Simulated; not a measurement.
# Timings for Cu6P: PBE, RPA@PBE and more

Cu6P has 7 atoms, and is taken here with a charge of −1 and with spin multiplicity 1. A run at the RPA@PBE/def2-SVPD level (228 basis functions) took 38 s, on 4 threads of an Arm Neoverse V2, building on an earlier run. Every run below took under a minute.

Neighbour distances: Cu–Cu 2.36 to 2.84 Å, Cu–P 2.22 to 2.38 Å. Single points, computed with an electronic-structure code. Settings: no search from other starts. Hardware for each run: 4 threads of an Arm Neoverse V2.

| Method | Basis | Energy (hartree) | Correlation energy (hartree) | HOMO–LUMO gap (eV) | Wall time | Notes |
| --- | --- | --- | --- | --- | --- | --- |
| LDA | def2-TZVPD (331 functions) | −10167.04710 | – | 0.98 | 8.5 s | started from an earlier run |
| PBE-D4 | def2-TZVPD (331 functions) | −10183.20855 | – | 0.98 | 17 s | started from an earlier run; also forces |
| r²SCAN-D4 | def2-TZVPD (331 functions) | −10184.68155 | – | 1.11 | 37 s | started from an earlier run |
| HF | STO-3G (117 functions) | −10059.22622 | – | 4.73 | 25 s |  |
| B3LYP-D4 | def2-TZVPD (331 functions) | −10185.07270 | – | 1.98 | 32 s | started from an earlier run |
| LC-ωPBE | def2-TZVPD (331 functions) | −10183.30875 | – | 5.69 | 25 s | started from an earlier run |
| PBE0-D4 | def2-TZVPD (331 functions) | −10183.14991 | – | 2.24 | 32 s | started from an earlier run |
| MP2 | def2-SVPD (228 functions) | −10175.09981 | −2.18682 | – | 20 s | 59 frozen orbitals; started from an earlier run |
| RPA@PBE | def2-SVPD (228 functions) | −10175.45733 | −2.80651 | – | 38 s | 59 frozen orbitals; started from an earlier run |

No ratio to PBE-D4/def2-TZVPD is drawn for the higher levels, since the runs differ in settings.

The RPA@PBE/def2-SVPD run was launched with `dft run in.yaml --threads 4 --pin off --events-out ev --progress --plain --max-ram 4787MiB`.

Times are wall-clock times, each measured once on a host shared with other jobs, which makes it rough. The times of the program are those of a development build of December 2026. Results belong to these settings; their convergence is not shown here.
